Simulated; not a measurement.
# CH5NOSi: results and run times by method

CH5NOSi (SMILES O[SiH]1CN1) has 9 atoms, and is taken here as neutral and with spin multiplicity 1. A run at the CCSD(T)/def2-TZVPP level (205 basis functions) needed 59 s, on 2 threads of an Arm Neoverse V2. Every run below took under five minutes.

Neighbour distances include: Si–O 1.63 Å, Si–N 1.69 Å, Si–C 1.82 Å, C–N 1.51 Å. Single points, computed with an electronic-structure code. Hardware for each run: 2 threads of an Arm Neoverse V2.

| Method | Basis | Energy (hartree) | Correlation energy (hartree) | HOMO–LUMO gap (eV) | Dipole (D) | Wall time | Notes |
| --- | --- | --- | --- | --- | --- | --- | --- |
| LDA | def2-TZVPP (205 functions) | −458.16290 | – | 5.35 | – | 1.1 s |  |
| BLYP-D4 | def2-TZVPP (205 functions) | −460.64298 | – | 5.21 | – | 1.9 s |  |
| B97M-V | def2-TZVPP (205 functions) | −460.57888 | – | 5.92 | – | 8.0 s |  |
| r²SCAN-D4 | def2-TZVPP (205 functions) | −460.56850 | – | 6.15 | 0.72 | 4.4 s | also forces |
| BHLYP-D4 | def2-TZVPP (205 functions) | −460.59558 | – | 9.53 | – | 2.7 s |  |
| HSE06-D4 | def2-TZVPP (205 functions) | −460.35918 | – | 6.81 | – | 2.7 s |  |
| PBE0-D4 | def2-TZVPP (205 functions) | −460.37460 | – | 7.59 | – | 2.4 s |  |
| B2PLYP | def2-TZVPP (205 functions) | −460.43642 | – | – | – | 4.4 s | 8 frozen orbitals |
| MP2 | def2-QZVPP (391 functions) | −459.93362 | −0.79180 | – | – | 15 s | 8 frozen orbitals |
| RPA@PBE | def2-TZVPP (205 functions) | −460.26181 | −1.18555 | – | – | 4.1 s | 8 frozen orbitals |
| CCSD(T) | def2-TZVPP (205 functions) | −459.91701 | −0.79308 | – | – | 59 s | 8 frozen orbitals |

On like hardware and at like settings, B2PLYP/def2-TZVPP took about 3.8 times as long as LDA/def2-TZVPP, RPA@PBE/def2-TZVPP about 3.5 times and CCSD(T)/def2-TZVPP about 51 times. No ratio to LDA/def2-TZVPP is drawn for r²SCAN-D4/def2-TZVPP or MP2/def2-QZVPP, since the runs differ in settings.

The CCSD(T)/def2-TZVPP run was launched with `dft run in.yaml --threads 2 --pin off --events-out ev --progress --plain --max-ram 4352MiB`.

Each time is the wall time of a single run on a shared host, where other jobs can slow it. The times of the program are those of a development build of December 2026. Unless noted, its times include a search for a lower state from other starts. The results hold for the settings shown, and need not be converged.
